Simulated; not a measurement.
# Timings for COSZn: HF and r²SCAN

COSZn has 4 atoms, and is taken here as neutral and with spin multiplicity 1. A run at the r²SCAN-D4/def2-SVP level (77 basis functions) needed 3.3 s, on 1 thread of an Intel Xeon at 2.5 GHz (Skylake/Cascade Lake). Every run below took under a minute.

Neighbour distances: Zn–O 2.29 Å, C–S 1.55 Å, C–O 1.17 Å. Single points, run with an electronic-structure code. Hardware for each run: 1 thread of an Intel Xeon at 2.5 GHz (Skylake/Cascade Lake).

| Method | Basis | Energy (hartree) | Wall time | Notes |
| --- | --- | --- | --- | --- |
| r²SCAN-D4 | def2-SVP (77 functions) | −2290.34592 | 3.3 s | no search from other starts |
| HF | STO-3G (37 functions) | −2261.58594 | 12 s |  |

No cost ratio is given, since the runs differ in settings.

The r²SCAN-D4/def2-SVP run was launched with `dft run input.yaml --threads 1 --pin off --max-ram 2610MiB --events-out events.jsonl --progress --plain --runs-dir runs`.

Times are wall-clock times, each measured once on a host shared with other jobs, which makes it rough. The program was a development build of December 2026, and later builds may differ in speed. Unless noted, its times include a search for a lower state from other starts. Results belong to these settings; their convergence is not shown here.
